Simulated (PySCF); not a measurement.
# What BP86 and PBE0 cost for C6H4AlF3

C6H4AlF3 has 14 atoms, and is taken here as neutral and with spin multiplicity 1. An NMR calculation at the PBE0/pcSseg-1 level (197 basis functions) needed 48 s in PySCF, on 1 thread of an Arm Neoverse V2. Every run below took under five minutes.

Neighbour distances include: Al–F 1.99 Å, Al–C 2.03 Å, C–F 1.32 to 1.38 Å, C–C 1.20 to 1.45 Å. NMR calculations, computed with PySCF 2.14.0 (with in-house routines). Settings: density fitting. Each one ran with 1 thread of an Arm Neoverse V2.
- BP86 (pcSseg-1, 197 functions): 63 s; mean C shielding 50.6 ppm, mean H shielding 26.89 ppm, HOMO–LUMO gap 3.05 eV
- PW91 (6-31++G**, 208 functions; also field gradients and a triplet excitation): 58 s; mean C shielding 72.5 ppm, mean H shielding 26.87 ppm, HOMO–LUMO gap 3.03 eV
- PBE0 (pcSseg-1, 197 functions; also field gradients, a triplet excitation and fields on a grid): 48 s; mean C shielding 54.9 ppm, mean H shielding 26.96 ppm, HOMO–LUMO gap 4.83 eV

No ratio to BP86/pcSseg-1 is drawn for PBE0/pcSseg-1, since the runs differ in settings.

Times are wall-clock times, each measured once on a host shared with other jobs, which makes it rough. Results belong to these settings; their convergence is not shown here.
